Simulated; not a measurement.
# Si2N2H6OF2 at 8 levels of theory: results, times and hardware

Si2N2H6OF2 (SMILES N[SiH](F)O[SiH](N)F) has 13 atoms, and is taken here as neutral and with spin multiplicity 1. A run at the CCSD(T)/def2-TZVPP level (323 basis functions) took 9.6 s, on one NVIDIA H100 GPU and 2 threads of an AMD EPYC 7R13 (Zen 3).

Neighbour distances include: Si–F 1.59 to 1.60 Å, Si–O 1.62 to 1.63 Å, Si–N 1.69 to 1.71 Å, Si–H 1.47 Å. Single points, run with an electronic-structure code. Each one ran with one NVIDIA H100 GPU and 2 threads of an AMD EPYC 7R13 (Zen 3).

| Method | Basis | Energy (hartree) | Correlation energy (hartree) | HOMO–LUMO gap (eV) | Dipole (D) | Wall time | Notes |
| --- | --- | --- | --- | --- | --- | --- | --- |
| PBE-D4 | def2-TZVPP (323 functions) | −966.82654 | – | 6.22 | 2.80 | 5.5 s | also forces |
| r²SCAN-D4 | def2-TZVPP (323 functions) | −967.30671 | – | 7.24 | 2.82 | 5.0 s | also forces |
| B3LYP-D4 | def2-TZVPP (323 functions) | −967.59343 | – | 7.94 | 2.77 | 4.4 s | also forces |
| PBE0-D4 | def2-TZVPP (323 functions) | −966.89393 | – | 8.56 | – | 4.9 s |  |
| ωB97X-V | def2-TZVPP (323 functions) | −967.31169 | – | 12.95 | – | 8.0 s |  |
| B2PLYP | def2-TZVPP (323 functions) | −967.06108 | – | – | – | 4.7 s | 15 frozen orbitals |
| MP2 | def2-QZVPP (605 functions) | −966.09036 | −1.50940 | – | – | 6.0 s | 15 frozen orbitals |
| CCSD(T) | def2-TZVPP (323 functions) | −966.01169 | −1.46959 | – | – | 9.6 s | 15 frozen orbitals |

No ratio to PBE-D4/def2-TZVPP is drawn for the higher levels, because of different settings or a GPU on a shared host. A busy host probably lengthened the runs of PBE-D4/def2-TZVPP, PBE0-D4/def2-TZVPP and ωB97X-V/def2-TZVPP.

The CCSD(T)/def2-TZVPP run was launched with `dft run in.yaml --threads 2 --pin off --events-out ev --progress --plain --max-ram 32768MiB --backend cuda --devices 0, --max-vram 18GiB`.

Each time is the wall time of a single run on a host shared with other jobs, which makes it rough. Other jobs may have used the GPU too. The times of the program are those of a development build of December 2026. Unless noted, its times include a search for a lower state from other starts. Results belong to these settings; their convergence is not shown here.
